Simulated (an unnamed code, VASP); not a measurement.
# How long does r²SCAN take for KZnCl2?

The system is a crystal of composition KZnCl2. A run at the r²SCAN level (8 atoms, 6×6×6 k mesh) finished in 23 min in VASP, with 1 MPI rank on an AMD EPYC (Zen 5).

Starting cell: 8 atoms, space group Fd-3m, edges of 7.877 Å, angles of 60°, 43.20 Å³ per atom. Relaxation of cell and atoms, run with the unnamed code. Settings: plane waves to 420 eV with PAW; a 6×6×6 k mesh; no spin polarisation; PBE. Result: relaxed volume 43.85 Å³/atom, no gap.

Another cell: 8 atoms, space group Fd-3m, edges of 7.916 Å, angles of 60°, 43.85 Å³ per atom. Single point with fields on a grid, computed with VASP 6.6.1. Settings: plane waves to 550 eV with PAW (Cl, K_sv, Zn); a 6×6×6 k mesh; no spin polarisation. r²SCAN took 23 min with 1 MPI rank on an AMD EPYC (Zen 5). Result: no gap, pressure −0.5 GPa.

The time of r²SCAN includes a first step with PBE, which took 5.5 min.

Each step of the r²SCAN run was launched with `mpirun -np 1 vasp_std > vasp.out`.

Each time is the wall time of a single run on a host shared with other jobs, which makes it rough. Results belong to these settings; their convergence is not shown here.
